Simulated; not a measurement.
# How long does PBE0 take for Si2NH3?

Si2NH3 has 6 atoms, and is taken here as neutral and with spin multiplicity 1. A run at the PBE0/def2-TZVPD level (150 basis functions) took 1.9 s, on 2 threads of an Arm Neoverse V2. Every run below took under five minutes.

Neighbour distances at the start: Si–Si 2.18 Å, Si–N 1.76 Å, Si–H 1.44 to 1.51 Å, N–H 1.01 Å. Geometry optimisation, computed with an electronic-structure code. Settings: def2-SVP (65 functions); unrestricted. B3LYP-D4 took 62 s on 2 threads of an Arm Neoverse V1. Result: energy −635.25401 hartree, dipole 2.25 D.

Another geometry was used too. Neighbour distances: Si–Si 2.31 Å, Si–N 1.66 Å, Si–H 1.52 to 1.55 Å, N–H 1.02 Å. Single point, run with an electronic-structure code. Settings: def2-TZVPD (150 functions). PBE0 took 1.9 s on 2 threads of an Arm Neoverse V2. Result: energy −635.16035 hartree.

The PBE0/def2-TZVPD run was launched with `dft run input.yaml --threads 2 --pin off --max-ram 4350MiB --events-out events.jsonl --progress --plain --runs-dir runs`.

Each time is the wall time of a single run on a host shared with other jobs, which makes it rough. The times of the program are those of a development build of December 2026. Unless noted, its times include a search for a lower state from other starts. The results hold for the settings shown, and need not be converged.
